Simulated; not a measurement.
# LuIr2 at 2 levels of theory: results, times and hardware

The system is a crystal of composition LuIr2. A relaxation of cell and atoms at the r²SCAN level (6 atoms, 10×10×10 k mesh) needed 2.7 min, on 1 thread of an Intel Xeon Platinum 8375C (Ice Lake). Every run below took under five minutes.

Starting cell: 6 atoms, space group Fd-3m, edges of 5.317 Å, angles of 60°, 17.72 Å³ per atom. Relaxations of cell and atoms, run with an electronic-structure code. Settings: a 10×10×10 k mesh; no spin polarisation.

| Method | Basis | Relaxed volume (Å³/atom) | Gap (eV) | Wall time | Hardware |
| --- | --- | --- | --- | --- | --- |
| PBE | PAW, 420 eV | 17.68 | none | 73 s | 1 thread, Intel Xeon Platinum 8488C (Sapphire Rapids) |
| r²SCAN | PAW, 500 eV | 17.32 | none | 2.7 min | 1 thread, Intel Xeon Platinum 8375C (Ice Lake) |

No cost ratio is given, since the runs differ in hardware and settings.

The r²SCAN run was launched with `dft run input.yaml --threads 1 --pin off --max-ram 2560MiB --backend cpu --events-out ev --progress --plain --runs-dir out`.

Each time is the wall time of a single run on a host shared with other jobs, which makes it rough. The program was a development build of December 2026, and later builds may differ in speed. Results belong to these settings; their convergence is not shown here.
